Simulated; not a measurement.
# What r²SCAN and CCSD(T) cost for CH5GaO3

CH5GaO3 has 10 atoms, and is taken here as neutral and with spin multiplicity 1. A run at the CCSD(T)/def2-SVP level (113 basis functions) took 32 s, on 2 threads of an Intel Xeon at 2.5 GHz (Skylake/Cascade Lake). Every run below took under a minute.

Neighbour distances: Ga–O 1.68 to 2.16 Å, C–O 1.43 Å, O–H 0.97 to 1.01 Å, C–H 1.10 Å. Single points, run with an electronic-structure code. Hardware for each run: 2 threads of an Intel Xeon at 2.5 GHz (Skylake/Cascade Lake).
- MP2 (def2-TZVPP, 242 functions; 13 frozen orbitals): 16 s; energy −2189.86648 hartree, correlation energy −1.15185 hartree
- CCSD(T) (def2-SVP, 113 functions; 13 frozen orbitals): 32 s; energy −2189.11354 hartree, correlation energy −0.98265 hartree

No cost ratio is given, since the runs differ in settings.

Another geometry was used too. Neighbour distances: Ga–O 1.64 to 2.22 Å, C–O 1.42 Å, O–H 0.95 to 0.97 Å, C–H 1.09 Å. Single point, computed with an electronic-structure code. Settings: def2-SVP (113 functions); no search from other starts. r²SCAN-D4 took 4.5 s on 2 threads of an Intel Xeon at 2.5 GHz (Skylake/Cascade Lake). Result: energy −2191.03622 hartree.

The CCSD(T)/def2-SVP run was launched with `dft run input.yaml --threads 2 --pin off --max-ram 4350MiB --events-out events.jsonl --progress --plain --runs-dir runs`.

Each time is the wall time of a single run on a shared host, where other jobs can slow it. The program was a development build of December 2026, and later builds may differ in speed. Unless noted, its times include a search for a lower state from other starts. The results hold for the settings shown, and need not be converged.
